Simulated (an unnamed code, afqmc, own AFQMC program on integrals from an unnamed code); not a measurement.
# How long does CCSDT(Q) take for ZrGe?

ZrGe has 2 atoms, and is taken here as neutral and with spin multiplicity 1. A run at the CCSDT(Q)/def2-TZVPP level (104 basis functions) needed 3.2 min in the unnamed code, on 1 thread of an Arm Neoverse V2.

Neighbour distances: Zr–Ge 2.38 Å. Single points, run with the unnamed code. Settings: def2-TZVPP (104 functions); core potential.

| Method | Energy (hartree) | Correlation energy (hartree) | Wall time | Hardware | Notes |
| --- | --- | --- | --- | --- | --- |
| PBE | −2123.61450 | – | 80 s | 1 thread, Arm Neoverse V2 | unrestricted |
| B97M-V | −2123.51654 | – | 6.4 min | 1 thread, Arm Neoverse V2 | unrestricted |
| r²SCAN | −2123.91745 | – | 5.0 min | 1 thread, Arm Neoverse V2 | unrestricted |
| HF | −2121.79365 | – | 40 s | 1 thread, Arm Neoverse V2 | unrestricted |
| B3LYP | −2123.97014 | – | 45 s | 1 thread, Arm Neoverse V2 | unrestricted |
| PBE0 | −2123.62885 | – | 1.8 min | 1 thread, Arm Neoverse V2 | unrestricted |
| ωB97M-V | −2123.69215 | – | 5.1 min | 1 thread, Arm Neoverse V2 | unrestricted |
| B2PLYP | −2123.32577 | – | 3.0 min | 1 thread, Arm Neoverse V2 | 18 frozen orbitals; unrestricted |
| RPA@PBE | −2122.06620 | −0.36668 | 2.0 min | 1 thread, Arm Neoverse V2 | 18 frozen orbitals; unrestricted |
| CCSD(T) | −2121.97530 | −0.25034 | 70 s | 1 thread, Arm Neoverse V2 | 18 frozen orbitals |
| CCSD(T) | −2121.97530 | −0.25034 | 59 s | 1 × NVIDIA H100 + 2 threads, AMD EPYC 7R13 (Zen 3) | 18 frozen orbitals |
| CCSDT(Q) | −2121.98031 | −0.25535 | 3.2 min | 1 thread, Arm Neoverse V2 | 18 frozen orbitals |

At the same numerical settings on the same kind of machine, CCSDT(Q) took about 2.7 times as long as CCSD(T) (CPU). ⟨S²⟩ of the unrestricted determinant reaches 2.48, against 0.00 for a pure spin state. CCSDT(Q) lies 5.01 millihartree below CCSD(T) (CPU).

Another geometry was used too. Neighbour distances: Zr–Ge 2.46 Å. Single points, computed with the unnamed code. Settings: core potential.

| Method | Basis | Energy (hartree) | Correlation energy (hartree) | Wall time | Hardware | Notes |
| --- | --- | --- | --- | --- | --- | --- |
| PBE | def2-TZVPP (104 functions) | −2123.61530 | – | 1.7 min | 1 thread, AMD EPYC 7R13 (Zen 3) | unrestricted |
| MP2 | def2-SVP (63 functions) | −2121.65558 | −0.21063 | 9.0 s | 1 thread, Arm Neoverse V1 | 18 frozen orbitals |
| CCSDT(Q) | def2-TZVPP (104 functions) | −2121.98231 | −0.25973 | 96 s | 1 × NVIDIA H100 + 2 threads, AMD EPYC 7R13 (Zen 3) | 18 frozen orbitals |

No ratio to PBE/def2-TZVPP is drawn for MP2/def2-SVP or CCSDT(Q)/def2-TZVPP, since the runs differ in hardware and settings. ⟨S²⟩ of the unrestricted determinant reaches 0.80, against 0.00 for a pure spin state.

Another geometry was used too. No bond of normal length joins Zr and Ge, which come within 6.29 Å. The geometry need not be a minimum. Single point, computed with afqmc (an in-house AFQMC program). Settings: def2-SVP (63 functions); unrestricted; 8 correlated electrons; integrals made beforehand. AFQMC/CISD (phaseless, with the CISD trial state; statistical error 0.29 millihartree) result: energy −2121.59649 hartree.

The CCSDT(Q)/def2-TZVPP (CPU) run was launched with `dft run in.yaml --threads 1 --pin off --events-out ev --progress --plain --max-ram 2393MiB`.

Each time is the wall time of a single run on a host shared with other jobs, which makes it rough. Other jobs may have used the GPU too. The unnamed code was a development build of December 2026, and later builds may differ in speed. Unless noted, its times include a search for a lower state from other starts. The results hold for the settings shown, and need not be converged.
